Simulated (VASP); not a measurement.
# Timings for RaHg2: LDA, r²SCAN and more

The system is a crystal of composition RaHg2. A run at the r²SCAN level (3 atoms, 8×8×8 k mesh) took 5.6 min in VASP, with 1 MPI rank on an Intel Xeon. Every run below took under ten minutes.

Cell: 3 atoms, space group P6/mmm, edges of 5.270, 5.270 and 4.502 Å, angles of 90°, 90° and 120°, 36.10 Å³ per atom. Single points with forces and stress, computed with VASP 6.6.1. Settings: an 8×8×8 k mesh; no spin polarisation. Each run used 1 MPI rank on an Intel Xeon.

| Method | Basis | Gap (eV) | Pressure (GPa) | Wall time |
| --- | --- | --- | --- | --- |
| LDA | PAW (Hg, Ra_sv), 500 eV | none | −3.6 | 71 s |
| PBEsol | PAW (Hg, Ra_sv), 500 eV | none | −2.2 | 78 s |
| r²SCAN | PAW (Hg, Ra_sv), 550 eV | none | −0.9 | 5.6 min |

No ratio to LDA is drawn for r²SCAN, since the runs differ in settings. The time of r²SCAN includes a first step with PBE, which took 76 s.

Each step of the r²SCAN run was launched with `mpirun -np 1 vasp_std > vasp.out`.

Times are wall-clock times, each measured once on a shared host, where other jobs can slow it. Results belong to these settings; their convergence is not shown here.
